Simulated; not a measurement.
# CNP at 12 levels of theory: results, times and hardware

CNP has 3 atoms, and is taken here as neutral and with spin multiplicity 3, which need not be its ground state. A run at the CCSD(T)/def2-QZVPP level (184 basis functions) took 21 s, on 4 threads of an Arm Neoverse V1. Every run below took under a minute.

Neighbour distances: P–N 1.63 Å, C–N 1.20 Å. Single points, computed with an electronic-structure code. Settings: unrestricted.

| Method | Basis | Energy (hartree) | Correlation energy (hartree) | Wall time | Hardware | Notes |
| --- | --- | --- | --- | --- | --- | --- |
| BLYP | def2-QZVPP (184 functions) | −434.16468 | – | 5.5 s | 1 thread, Arm Neoverse V1 |  |
| PBE | def2-QZVPP (184 functions) | −433.90685 | – | 4.9 s | 1 thread, Arm Neoverse V1 |  |
| B97M-V | def2-QZVPP (184 functions) | −434.07429 | – | 16 s | 1 thread, Arm Neoverse V1 |  |
| r²SCAN | def2-QZVPP (184 functions) | −434.09379 | – | 12 s | 1 thread, Arm Neoverse V1 |  |
| HF | def2-QZVPP (184 functions) | −433.06424 | – | 6.5 s | 1 thread, Arm Neoverse V1 |  |
| B3LYP | def2-QZVPP (184 functions) | −434.19277 | – | 7.5 s | 1 thread, Arm Neoverse V1 |  |
| PBE0 | def2-QZVPP (184 functions) | −433.93034 | – | 7.5 s | 1 thread, Arm Neoverse V1 |  |
| ωB97M-V | def2-QZVPP (184 functions) | −434.12750 | – | 20 s | 1 thread, Arm Neoverse V1 |  |
| B2PLYP | def2-QZVPP (184 functions) | −433.98792 | – | 14 s | 1 thread, Arm Neoverse V1 | 7 frozen orbitals |
| RPA@PBE | cc-pVDZ (46 functions) | −433.53072 | −0.55170 | 1.3 s | 1 thread, AMD EPYC 7R13 (Zen 3) | 7 frozen orbitals |
| CCSD(T) | def2-QZVPP (184 functions) | −433.54992 | −0.48567 | 21 s | 4 threads, Arm Neoverse V1 | 7 frozen orbitals |
| CCSDT(Q) | cc-pVDZ (46 functions) | −433.38798 | −0.37675 | 10 s | 1 × NVIDIA H100 + 2 threads, AMD EPYC 7R13 (Zen 3) | 7 frozen orbitals |

No ratio to PBE/def2-QZVPP is drawn for the higher levels, because of different hardware or settings or searches for a lower state.

The CCSD(T)/def2-QZVPP run was launched with `dft run in.yaml --threads 4 --pin off --events-out ev --progress --plain --max-ram 9574MiB`.

Times are wall-clock times, each measured once on a shared host, where other jobs can slow it. Other jobs may have used the GPU too. The times of the program are those of a development build of December 2026. Unless noted, its times include a search for a lower state from other starts. The results hold for the settings shown, and need not be converged.
